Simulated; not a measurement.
# What r²SCAN and CCSD(T) cost for BNH2S

BNH2S (SMILES NB=S) has 5 atoms, and is taken here as neutral and with spin multiplicity 1. A run at the CCSD(T)/def2-TZVPP level (132 basis functions) needed 13 s, on 1 thread of an Arm Neoverse V1. Every run below took under a minute.

Neighbour distances: B–S 1.63 Å, B–N 1.38 Å, N–H 1.01 Å. Single points, computed with an electronic-structure code. Each one ran with 1 thread of an Arm Neoverse V1.
- PBE0 (def2-TZVPD, 138 functions; also forces): 3.3 s; energy −478.86312 hartree, HOMO–LUMO gap 6.59 eV, dipole 4.12 D
- CCSD(T) (def2-TZVPP, 132 functions; 7 frozen orbitals): 13 s; energy −478.45424 hartree, correlation energy −0.51491 hartree

No cost ratio is given, since the runs differ in settings.

Another geometry was used too. Neighbour distances: B–S 1.61 Å, B–N 1.37 Å, N–H 1.01 Å. Single point, run with an electronic-structure code. Settings: def2-SVP (56 functions); no search from other starts. r²SCAN-D4 took 1.2 s on 1 thread of an Arm Neoverse V1. Result: energy −478.80080 hartree.

The CCSD(T)/def2-TZVPP run was launched with `dft run input.yaml --threads 1 --pin off --max-ram 2610MiB --events-out events.jsonl --progress --plain --runs-dir runs`.

Each time is the wall time of a single run on a host shared with other jobs, which makes it rough. The times of the program are those of a development build of December 2026. Unless noted, its times include a search for a lower state from other starts. Results belong to these settings; their convergence is not shown here.
